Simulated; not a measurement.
# What PBE and CCSDT(Q) cost for CGaN

CGaN has 3 atoms, and is taken here with a charge of +1 and with spin multiplicity 2. A run at the CCSDT(Q)/cc-pVTZ level (103 basis functions) finished in 35 s, on one NVIDIA H100 GPU and 2 threads of an AMD EPYC 7R13 (Zen 3). Every run below took under a minute.

Neighbour distances: Ga–C 2.08 Å, C–N 1.16 Å. Single points, computed with an electronic-structure code. Settings: cc-pVTZ (103 functions); unrestricted.

| Method | Energy (hartree) | Correlation energy (hartree) | Wall time | Hardware | Notes |
| --- | --- | --- | --- | --- | --- |
| PBE | −2016.99759 | – | 11 s | 1 × NVIDIA H100 + 2 threads, AMD EPYC 7R13 (Zen 3) |  |
| B97M-V | −2017.01323 | – | 12 s | 1 × NVIDIA H100 + 2 threads, AMD EPYC 7R13 (Zen 3) |  |
| r²SCAN | −2017.32517 | – | 9.5 s | 1 × NVIDIA H100 + 2 threads, AMD EPYC 7R13 (Zen 3) |  |
| HF | −2015.30141 | – | 7.0 s | 1 thread, AMD EPYC 7R13 (Zen 3) |  |
| B3LYP | −2017.44271 | – | 11 s | 1 × NVIDIA H100 + 2 threads, AMD EPYC 7R13 (Zen 3) |  |
| PBE0 | −2017.02542 | – | 11 s | 1 × NVIDIA H100 + 2 threads, AMD EPYC 7R13 (Zen 3) |  |
| ωB97M-V | −2017.26461 | – | 6.5 s | 1 × NVIDIA H100 + 2 threads, AMD EPYC 7R13 (Zen 3) |  |
| B2PLYP | −2016.91848 | – | 8.0 s | 1 × NVIDIA H100 + 2 threads, AMD EPYC 7R13 (Zen 3) | 16 frozen orbitals |
| RPA@PBE | −2015.83822 | −0.59956 | 18 s | 1 × NVIDIA H100 + 2 threads, AMD EPYC 7R13 (Zen 3) | 16 frozen orbitals |
| CCSD(T) | −2015.68282 | −0.38139 | 19 s | 1 × NVIDIA H100 + 2 threads, AMD EPYC 7R13 (Zen 3) | 16 frozen orbitals |
| CCSDT(Q) | −2015.68623 | −0.38480 | 35 s | 1 × NVIDIA H100 + 2 threads, AMD EPYC 7R13 (Zen 3) | 16 frozen orbitals |

No ratio to PBE is drawn for the higher levels, because of searches for a lower state. ⟨S²⟩ of the unrestricted determinant reaches 1.01, against 0.75 for a pure spin state. CCSDT(Q) lies 3.41 millihartree below CCSD(T). The T1 diagnostic reaches 0.065, so coupled cluster is less dependable here than usual. A busy host probably lengthened several of these runs.

The CCSDT(Q) run was launched with `dft run in.yaml --threads 2 --pin off --events-out ev --progress --plain --max-ram 24576MiB --backend cuda --devices 0, --max-vram 18GiB`.

Times are wall-clock times, each measured once on a shared host, where other jobs can slow it. Other jobs may have used the GPU too. The program was a development build of December 2026, and later builds may differ in speed. Unless noted, its times include a search for a lower state from other starts. The results hold for the settings shown, and need not be converged.
